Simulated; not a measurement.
# How long does r²SCAN take for CaSiH3F?

CaSiH3F has 6 atoms, and is taken here as neutral and with spin multiplicity 1. A run at the r²SCAN-D4/def2-SVP level (71 basis functions) took 1.5 s, on 2 threads of an Arm Neoverse V1.

Neighbour distances: Ca–Si 2.71 Å, Ca–F 2.75 Å, Si–F 1.70 Å, Si–H 1.49 to 1.50 Å. Single points, computed with an electronic-structure code. Each run used 2 threads of an Arm Neoverse V1.

| Method | Basis | Energy (hartree) | Wall time | Notes |
| --- | --- | --- | --- | --- |
| r²SCAN-D4 | def2-SVP (71 functions) | −1068.31865 | 1.5 s | no search from other starts |
| HF | STO-3G (30 functions) | −1055.29462 | 0.12 s |  |

No ratio is drawn from the two times, since the runs differ in settings.

The r²SCAN-D4/def2-SVP run was launched with `dft run input.yaml --threads 2 --pin off --max-ram 4350MiB --events-out events.jsonl --progress --plain --runs-dir runs`.

Times are wall-clock times, each measured once on a host shared with other jobs, which makes it rough. The times of the program are those of a development build of December 2026. Unless noted, its times include a search for a lower state from other starts. Results belong to these settings; their convergence is not shown here.
